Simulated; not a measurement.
# How long does r²SCAN take for C4H7Al?

C4H7Al has 12 atoms, and is taken here as neutral and with spin multiplicity 1. A run at the r²SCAN-D4/def2-SVP level (109 basis functions) finished in 2.2 s, on 2 threads of an Arm Neoverse V2.

Neighbour distances: Al–C 1.98 to 2.39 Å, C–C 1.48 to 1.54 Å, Al–H 1.54 Å, C–H 1.08 to 1.10 Å. Single points, run with an electronic-structure code. Each one ran with 2 threads of an Arm Neoverse V2.

| Method | Basis | Energy (hartree) | Wall time | Notes |
| --- | --- | --- | --- | --- |
| r²SCAN-D4 | def2-SVP (109 functions) | −398.68203 | 2.2 s | no search from other starts |
| HF | STO-3G (36 functions) | −392.65382 | 0.16 s |  |

No cost ratio is given, since the runs differ in settings.

The r²SCAN-D4/def2-SVP run was launched with `dft run input.yaml --threads 2 --pin off --max-ram 4350MiB --events-out events.jsonl --progress --plain --runs-dir runs`.

Each time is the wall time of a single run on a host shared with other jobs, which makes it rough. The times of the program are those of a development build of December 2026. Unless noted, its times include a search for a lower state from other starts. Results belong to these settings; their convergence is not shown here.
